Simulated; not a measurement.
# How long does B3LYP take for La2Br6?

La2Br6 has 8 atoms, and is taken here as neutral and with spin multiplicity 5, which need not be its ground state. A run at the B3LYP-D4/def2-SVP level (256 basis functions) needed 41 s, on 4 threads of an Arm Neoverse V2, building on an earlier run.

Neighbour distances: La–La 3.33 Å, La–Br 2.94 to 3.21 Å, Br–Br 2.98 to 2.99 Å. Single points, computed with an electronic-structure code. Settings: def2-SVP (256 functions); unrestricted; no search from other starts; core potential; started from an earlier run. Each one ran with 4 threads of an Arm Neoverse V2.
- PBE-D4: 19 s; energy −15504.32259 hartree
- r²SCAN-D4: 60 s; energy −15506.58891 hartree
- B3LYP-D4: 41 s; energy −15506.78716 hartree
- BHLYP-D4: 70 s; energy −15506.38508 hartree
- PBE0-D4: 47 s; energy −15504.80987 hartree

No ratio to PBE-D4 is drawn for the higher levels, because of a start from an earlier run.

The B3LYP-D4 run was launched with `dft run in.yaml --threads 4 --pin off --events-out ev --progress --plain --max-ram 6963MiB`.

Times are wall-clock times, each measured once on a host shared with other jobs, which makes it rough. The program was a development build of December 2026, and later builds may differ in speed. Results belong to these settings; their convergence is not shown here.
